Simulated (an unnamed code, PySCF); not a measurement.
What r²SCAN cost for C4H8SSe

C4H8SSe (SMILES CSCC(C)=[Se]) has 14 atoms, and is taken here as neutral and with spin multiplicity 1.

Neighbour distances: C–Se 1.77 Å, C–S 1.81 to 1.84 Å, C–C 1.48 to 1.49 Å, C–H 1.08 to 1.09 Å. Single points, computed with the unnamed code. Each run used 4 threads of an Arm Neoverse V1.

Method     Basis                     Energy (hartree)  Wall time  Notes
r²SCAN-D4  def2-SVP (146 functions)  −2956.29505       2.3 s      no search from other starts
HF         STO-3G (55 functions)     −2920.97583       0.31 s

Neighbour distances: C–Se 1.77 Å, C–S 1.81 to 1.84 Å, C–C 1.48 to 1.49 Å, C–H 1.08 to 1.09 Å. TDDFT calculation with polarisability, run with PySCF 2.14.0 (with in-house routines). Settings: def2-SVPD (212 functions); density fitting; PBE0 (6 singlets and 2 triplets). Result: lowest singlet excitation 2.12 eV, HOMO–LUMO gap 3.69 eV.

The r²SCAN-D4/def2-SVP run was launched with:
    dft run input.yaml --threads 4 --pin off --max-ram 7830MiB --events-out events.jsonl --progress --plain --runs-dir runs

Each time is the wall time of a single run on a shared host, where other jobs can slow it. The times of the unnamed code are those of a development build of December 2026. Unless noted, its times include a search for a lower state from other starts. Results belong to these settings; their convergence is not shown here.
